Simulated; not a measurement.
# The cost of calculations on C2H6AlCl

C2H6AlCl has 10 atoms, and is taken here as neutral and with spin multiplicity 1. A run at the CCSD(T)/def2-TZVPP level (230 basis functions) needed 2.1 min, on 2 threads of an Arm Neoverse V1.

Neighbour distances include: Al–Cl 2.41 Å, C–Cl 1.90 Å, Al–C 1.97 Å, C–C 1.50 Å. Single points, computed with an electronic-structure code. Each one ran with 2 threads of an Arm Neoverse V1.

| Method | Basis | Energy (hartree) | Correlation energy (hartree) | HOMO–LUMO gap (eV) | Dipole (D) | Wall time | Notes |
| --- | --- | --- | --- | --- | --- | --- | --- |
| LDA | def2-TZVPP (230 functions) | −779.18076 | – | 4.79 | – | 2.1 s |  |
| revPBE-D4 | def2-TZVPP (230 functions) | −782.35191 | – | 4.96 | – | 3.3 s |  |
| B97M-V | def2-TZVPP (230 functions) | −782.32364 | – | 5.51 | – | 14 s |  |
| r²SCAN-D4 | def2-TZVPP (230 functions) | −782.38539 | – | 5.49 | 2.07 | 7.5 s | also forces |
| HF | def2-TZVP (172 functions) | −780.68257 | – | – | – | 1.1 s |  |
| BHLYP-D4 | def2-TZVPP (230 functions) | −782.44977 | – | 9.06 | – | 5.5 s |  |
| HSE06-D4 | def2-TZVPP (230 functions) | −782.11161 | – | 6.31 | – | 5.5 s |  |
| PBE0-D4 | def2-TZVPP (230 functions) | −782.13107 | – | 7.08 | – | 4.9 s |  |
| B2PLYP | def2-TZVPP (230 functions) | −782.16534 | – | – | – | 8.5 s | 12 frozen orbitals |
| MP2 | def2-QZVPP (434 functions) | −781.38048 | −0.67237 | – | – | 33 s | 12 frozen orbitals |
| RPA@PBE | def2-TZVPP (230 functions) | −781.72307 | −1.08684 | – | – | 8.0 s | 12 frozen orbitals |
| CCSD(T) | def2-TZVPP (230 functions) | −781.38850 | −0.70406 | – | – | 2.1 min | 12 frozen orbitals |

With matching settings and hardware, B2PLYP/def2-TZVPP took about 4.1 times as long as LDA/def2-TZVPP, RPA@PBE/def2-TZVPP about 3.9 times and CCSD(T)/def2-TZVPP about 60 times. No ratio to LDA/def2-TZVPP is drawn for r²SCAN-D4/def2-TZVPP or MP2/def2-QZVPP, since the runs differ in settings.

The CCSD(T)/def2-TZVPP run was launched with `dft run in.yaml --threads 2 --pin off --events-out ev --progress --plain --max-ram 4352MiB`.

Each time is the wall time of a single run on a shared host, where other jobs can slow it. The program was a development build of December 2026, and later builds may differ in speed. Unless noted, its times include a search for a lower state from other starts. The results hold for the settings shown, and need not be converged.
